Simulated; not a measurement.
# Timings for NiGa4O3: PBE and r²SCAN

The system is a crystal of composition NiGa4O3. A run at the r²SCAN level (8 atoms, 8×8×8 k mesh) finished in 52 s, on 1 thread of an Intel Xeon at 2.5 GHz (Skylake/Cascade Lake). Every run below took under a minute.

Starting cell: 8 atoms, space group Pm-3m, edges of 4.740 Å, angles of 90°, 13.31 Å³ per atom. Relaxation of cell and atoms, computed with an electronic-structure code. Further output: populations. Settings: plane waves to 420 eV with PAW; a 3×3×3 k mesh; spin-polarised. PBE took 37 s on 1 thread of an Intel Xeon at 2.5 GHz (Skylake/Cascade Lake). Result: relaxed volume 12.72 Å³/atom, no gap.

Another cell: 8 atoms, space group Pm-3m, edges of 4.665 Å, angles of 90°, 12.69 Å³ per atom. Single point with forces and stress, run with an electronic-structure code. Settings: plane waves to 500 eV with PAW; an 8×8×8 k mesh; no spin polarisation. r²SCAN took 52 s on 1 thread of an Intel Xeon at 2.5 GHz (Skylake/Cascade Lake). Result: no gap, pressure −5.4 GPa.

The r²SCAN run was launched with `dft run input.yaml --threads 1 --pin off --max-ram 2560MiB --backend cpu --events-out ev --progress --plain --runs-dir out`.

Times are wall-clock times, each measured once on a shared host, where other jobs can slow it. The times of the program are those of a development build of December 2026. Some runs may not have reached the lowest state. The results hold for the settings shown, and need not be converged.
